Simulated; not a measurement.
NaNH2 at 15 levels of theory: results, times and hardware

NaNH2 (SMILES [NH2][Na]) has 4 atoms, and is taken here as neutral and with spin multiplicity 3, which need not be its ground state. A run at the full CI/STO-3G level (16 basis functions) finished in 42 s, on 1 thread of an Arm Neoverse V2.

Neighbour distances: Na–N 2.08 Å, N–H 1.01 Å. Single points, run with an electronic-structure code. Settings: STO-3G (16 functions); unrestricted. Hardware for each run: 1 thread of an Arm Neoverse V2.

Method    Energy (hartree)  Correlation energy (hartree)  Wall time  Notes
BLYP      −215.14175        –                             1.3 s
PBE       −214.99634        –                             1.4 s
r²SCAN    −215.13615        –                             3.6 s
HF        −214.48055        –                             0.08 s
HSE06     −215.02620        –                             2.2 s
PBE0      −215.03385        –                             1.7 s
ωB97M-V   −215.18773        –                             23 s
B2PLYP    −214.99521        –                             2.2 s      2 frozen orbitals
MP2       −214.55432        −0.07376                      0.08 s     2 frozen orbitals
RPA@PBE   −214.63621        −0.17925                      1.6 s      2 frozen orbitals
CCSD(T)   −214.57257        −0.09202                      0.18 s     2 frozen orbitals
CCSDT     −214.57265        −0.09210                      0.90 s     2 frozen orbitals
CCSDT(Q)  −214.57252        −0.09197                      1.2 s      2 frozen orbitals
CCSDTQ    −214.57253        −0.09198                      60 s       2 frozen orbitals
full CI   −214.57250        –                             42 s       2 frozen orbitals

No ratio to PBE is drawn for the higher levels, because of different settings or searches for a lower state.

The full CI run was launched with:
    dft run in.yaml --threads 1 --pin off --max-ram 2610MiB --events-out events.jsonl --progress --plain --runs-dir runs

Each time is the wall time of a single run on a shared host, where other jobs can slow it. The times of the program are those of a development build of December 2026. Unless noted, its times include a search for a lower state from other starts. The results hold for the settings shown, and need not be converged.
